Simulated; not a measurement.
What PBEsol and HSE06 cost for Sr8Zr8O23F

The system is a supercell of composition Sr8Zr8O23F. A run at the HSE06 level (40 atoms, 1×1×1 shifted k mesh) needed 12 s, on one NVIDIA GB200 GPU and 8 threads of an Arm Neoverse V2.

Cell: 40 atoms, edges of 8.260 Å, angles of 90°, 14.09 Å³ per atom. Single point with forces, populations and analysis of states, run with an electronic-structure code. Settings: plane waves to 420 eV with PAW; a 1×1×1 shifted k mesh; spin-polarised; symmetry off. HSE06 took 12 s on one NVIDIA GB200 GPU and 8 threads of an Arm Neoverse V2. Result: gap 0.56 eV, largest force 0.196 eV/Å, net moment 1.00 μB.

At one k point in this cell, the results of HSE06 may be off.

Starting cell: 40 atoms, edges of 8.260 Å, angles of 90°, 14.09 Å³ per atom. Its atoms' positions may differ from those above. Relaxation of the atoms, run with an electronic-structure code. Further output: populations. Settings: plane waves to 420 eV with PAW; a 1×1×1 shifted k mesh; spin-polarised; symmetry off. PBEsol took 11 s on one NVIDIA GB200 GPU and 8 threads of an Arm Neoverse V2. Result: gap 0.17 eV, net moment 1.00 μB.

The HSE06 run was launched with:
    dft run in.yaml --threads 8 --pin off --max-ram 118750MiB --runs-dir r --events-out ev --progress --plain --backend cuda --devices 0, --max-vram 170GiB

Times are wall-clock times, each measured once on a shared host, where other jobs can slow it. Other jobs may have used the GPU too. The times of the program are those of a development build of December 2026. With spin, its times can include a search for a lower state. Gaps lie between the cell's highest filled and lowest empty level on the k mesh. The 1×1×1 mesh is coarse, and a denser one would cost more. Results belong to these settings; their convergence is not shown here.
